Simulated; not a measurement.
# Timings for C4H9AlClN: MP2 and CCSD(T)

C4H9AlClN (SMILES CC#[N+][AlH-]([CH3])[CH2]Cl) has 16 atoms, and is taken here as neutral and with spin multiplicity 1. A run at the CCSD(T)/def2-SVP level (151 basis functions) took 17 s, on 2 threads of an Intel Xeon 6975P-C (Granite Rapids).

Neighbour distances include: C–Cl 1.82 Å, Al–N 2.03 Å, Al–C 1.97 to 2.01 Å, C–N 1.15 Å. Single points, run with an electronic-structure code. Hardware for each run: 2 threads of an Intel Xeon 6975P-C (Granite Rapids).
- MP2 (def2-TZVPP, 365 functions; 15 frozen orbitals): 12 s; energy −913.84715 hartree, correlation energy −1.14804 hartree
- CCSD(T) (def2-SVP, 151 functions; 15 frozen orbitals): 17 s; energy −913.23984 hartree, correlation energy −1.02140 hartree

No cost ratio is given, since the runs differ in settings.

The CCSD(T)/def2-SVP run was launched with `dft run input.yaml --threads 2 --pin off --max-ram 5220MiB --events-out events.jsonl --progress --plain --runs-dir runs`.

Times are wall-clock times, each measured once on a host shared with other jobs, which makes it rough. The program was a development build of December 2026, and later builds may differ in speed. Unless noted, its times include a search for a lower state from other starts. The results hold for the settings shown, and need not be converged.
